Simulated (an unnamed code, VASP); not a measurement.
# What PBE and HSE06 cost for CaTiO3

The system is a crystal of composition CaTiO3. A run at the HSE06 level (5 atoms, 4×4×4 k mesh) finished in 22 s in the unnamed code, on one NVIDIA H100 GPU and 2 threads of an AMD EPYC 7R13 (Zen 3).

Cell: 5 atoms, space group Pm-3m, edges of 3.852 Å, angles of 90°, 11.43 Å³ per atom. Single points with forces and stress, computed with the unnamed code. Settings: no spin polarisation.

| Method | Basis | k mesh | Gap (eV) | Pressure (GPa) | Wall time | Hardware | Notes |
| --- | --- | --- | --- | --- | --- | --- | --- |
| PBE | PAW, 420 eV | 4×4×4 | 1.91 | 4.4 | 0.55 s | 4 threads, Arm Neoverse V2 | also fields on a grid |
| r²SCAN | PAW, 500 eV | 6×6×6 | 2.32 | 0.0 | 2.3 s | 2 threads, AMD EPYC 7R13 (Zen 3) | also bands on a path |
| HF | PAW, 420 eV | 4×4×4 | 12.37 | 0.3 | 17 s | 1 × NVIDIA H100 + 2 threads, AMD EPYC 7R13 (Zen 3) | also bands on a path |
| HSE06 | PAW, 420 eV | 4×4×4 | 3.39 | −1.4 | 22 s | 1 × NVIDIA H100 + 2 threads, AMD EPYC 7R13 (Zen 3) | also bands on a path |
| PBE0 | PAW, 420 eV | 4×4×4 | 4.14 | −1.5 | 11 s | 1 × NVIDIA H100 + 2 threads, AMD EPYC 7R13 (Zen 3) | also bands on a path |

No ratio to PBE is drawn for r²SCAN, HSE06 or PBE0, since the runs differ in hardware and settings. From PBE to HSE06 the gap goes from 1.91 to 3.39 eV.

Starting cell: 5 atoms, space group Pm-3m, edges of 3.882 Å, angles of 90°, 11.70 Å³ per atom. Relaxations of cell and atoms, computed with VASP 6.6.1. Settings: a 6×6×6 k mesh; no spin polarisation. Hardware for each run: 1 MPI rank on an Intel Xeon Platinum 8488C (Sapphire Rapids).

| Method | Basis | Relaxed volume (Å³/atom) | Gap (eV) |
| --- | --- | --- | --- |
| LDA | PAW (Ca_sv, O, Ti_sv), 600 eV | 11.04 | 1.84 |
| r²SCAN | PAW (Ca_sv, O, Ti_sv), 660 eV | 11.48 | 2.34 |

Each step of the r²SCAN (VASP) run was launched with `mpirun -np 1 vasp_std > vasp.out`.

Each time is the wall time of a single run on a shared host, where other jobs can slow it. Other jobs may have used the GPU too. The unnamed code was a development build of December 2026, and later builds may differ in speed. Gaps are read on the k mesh, which can miss the band edges. Results belong to these settings; their convergence is not shown here.
